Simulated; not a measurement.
# Timings for C3H3F3O2: HF and r²SCAN

C3H3F3O2 (SMILES FC1COC(F)(F)O1) has 11 atoms, and is taken here as neutral and with spin multiplicity 1. A run at the r²SCAN-D4/def2-SVP level (127 basis functions) needed 4.8 s, on 2 threads of an Arm Neoverse N1. Every run below took under ten seconds.

Neighbour distances: C–F 1.34 to 1.37 Å, C–O 1.35 to 1.42 Å, C–C 1.54 Å, C–H 1.09 Å. Single points, run with an electronic-structure code. Each one ran with 2 threads of an Arm Neoverse N1.

| Method | Basis | Energy (hartree) | Wall time | Notes |
| --- | --- | --- | --- | --- |
| r²SCAN-D4 | def2-SVP (127 functions) | −565.41370 | 4.8 s | no search from other starts |
| HF | STO-3G (43 functions) | −555.80232 | 0.45 s |  |

No cost ratio is given, since the runs differ in settings.

The r²SCAN-D4/def2-SVP run was launched with `dft run input.yaml --threads 2 --pin off --max-ram 4350MiB --events-out events.jsonl --progress --plain --runs-dir runs`.

Each time is the wall time of a single run on a host shared with other jobs, which makes it rough. The program was a development build of December 2026, and later builds may differ in speed. Unless noted, its times include a search for a lower state from other starts. The results hold for the settings shown, and need not be converged.
